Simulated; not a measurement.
# The cost of calculations on C6H6OSe

C6H6OSe (SMILES C=COc1ccc[se]1) has 14 atoms, and is taken here as neutral and with spin multiplicity 1. A run at the r²SCAN-D4/def2-SVP level (160 basis functions) needed 2.8 s, on 4 threads of an Arm Neoverse V1.

Neighbour distances: C–Se 1.86 to 1.89 Å, C–O 1.35 Å, C–C 1.32 to 1.41 Å, C–H 1.07 to 1.08 Å. Single points, computed with an electronic-structure code. Each run used 4 threads of an Arm Neoverse V1.
- r²SCAN-D4 (def2-SVP, 160 functions; no search from other starts): 2.8 s; energy −2708.26328 hartree
- HF (STO-3G, 59 functions): 0.41 s; energy −2675.23032 hartree

No cost ratio is given, since the runs differ in settings.

The r²SCAN-D4/def2-SVP run was launched with `dft run input.yaml --threads 4 --pin off --max-ram 7830MiB --events-out events.jsonl --progress --plain --runs-dir runs`.

Each time is the wall time of a single run on a shared host, where other jobs can slow it. The times of the program are those of a development build of December 2026. Unless noted, its times include a search for a lower state from other starts. The results hold for the settings shown, and need not be converged.
